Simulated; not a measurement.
# Si4O3: results and run times by method

Si4O3 has 7 atoms, and is taken here as neutral and with spin multiplicity 3, which need not be its ground state. A run at the PBE0-D4/def2-TZVP level (241 basis functions) finished in 12 s, on 4 threads of an Arm Neoverse V2.

Neighbour distances: Si–O 1.64 to 1.78 Å. Single points, run with an electronic-structure code. Settings: def2-TZVP (241 functions); unrestricted; no search from other starts. Each run used 4 threads of an Arm Neoverse V2.
- PBE-D4 (started from an earlier run): 5.5 s; energy −1383.08843 hartree
- LC-ωPBE (started from an earlier run): 18 s; energy −1383.31166 hartree
- PBE0-D4: 12 s; energy −1383.16018 hartree

No ratio to PBE-D4 is drawn for LC-ωPBE or PBE0-D4, because of different settings or a start from an earlier run.

The PBE0-D4 run was launched with `dft run in.yaml --threads 4 --pin off --events-out ev --progress --plain --max-ram 4787MiB`.

Times are wall-clock times, each measured once on a host shared with other jobs, which makes it rough. The program was a development build of December 2026, and later builds may differ in speed. Results belong to these settings; their convergence is not shown here.
